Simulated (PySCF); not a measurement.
Timings for C5H11O2P: B97-D and PBE0

C5H11O2P (SMILES COC[PH](=O)C1CC1) has 19 atoms, and is taken here as neutral and with spin multiplicity 1. An NMR calculation at the PBE0/pcSseg-1 level (198 basis functions) needed 25 s in PySCF, on 1 thread of an Arm Neoverse V2. Every run below took under a minute.

Neighbour distances include: P–O 1.47 Å, C–P 1.81 to 1.84 Å, C–O 1.40 to 1.41 Å, C–C 1.49 to 1.50 Å. NMR calculations with field gradients, run with PySCF 2.14.0 (with in-house routines). Settings: density fitting. Each one ran with 1 thread of an Arm Neoverse V2.

Method  Basis                     Mean C shielding (ppm)  Mean H shielding (ppm)  HOMO–LUMO gap (eV)  Wall time  Notes
B97-D   6-311G** (218 functions)  153.6                   29.69                   6.19                51 s       also fields on a grid
PBE0    pcSseg-1 (198 functions)  155.7                   29.20                   8.52                25 s

No ratio is drawn from the two times, since the runs differ in settings.

Each time is the wall time of a single run on a host shared with other jobs, which makes it rough. Results belong to these settings; their convergence is not shown here.
